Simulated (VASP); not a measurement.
The cost of calculations on Cd

The system is a crystal of composition Cd. A relaxation of cell and atoms at the r²SCAN level (4 atoms, 6×6×2 k mesh) needed 56 min in VASP, with 1 MPI rank on an Intel Xeon 6975P-C (Granite Rapids).

Starting cell: 4 atoms, space group Cmce, edges of 3.525, 3.525 and 7.929 Å, angles of 90°, 90° and 66.9°, 22.67 Å³ per atom. Relaxations of cell and atoms, computed with VASP 6.6.1. Settings: plane waves to 600 eV with PAW (Cd); a 6×6×2 k mesh; no spin polarisation. Each run used 1 MPI rank on an Intel Xeon 6975P-C (Granite Rapids).

Method  Relaxed volume (Å³/atom)  Gap (eV)  Wall time
PBE     22.87                     none      14 min
PBEsol  21.24                     none      11 min
r²SCAN  22.03                     none      56 min

No ratio to PBE is drawn for r²SCAN, because of possibly different numbers of steps. The cell relaxes to 22.03 Å³ per atom with r²SCAN, against 22.87 with PBE. The time of r²SCAN includes a first step with PBE, which took 20 s. A busy host probably lengthened the run of r²SCAN.

Each step of the r²SCAN run was launched with:
    mpirun -np 1 vasp_std > vasp.out

Each time is the wall time of a single run on a host shared with other jobs, which makes it rough. Results belong to these settings; their convergence is not shown here.
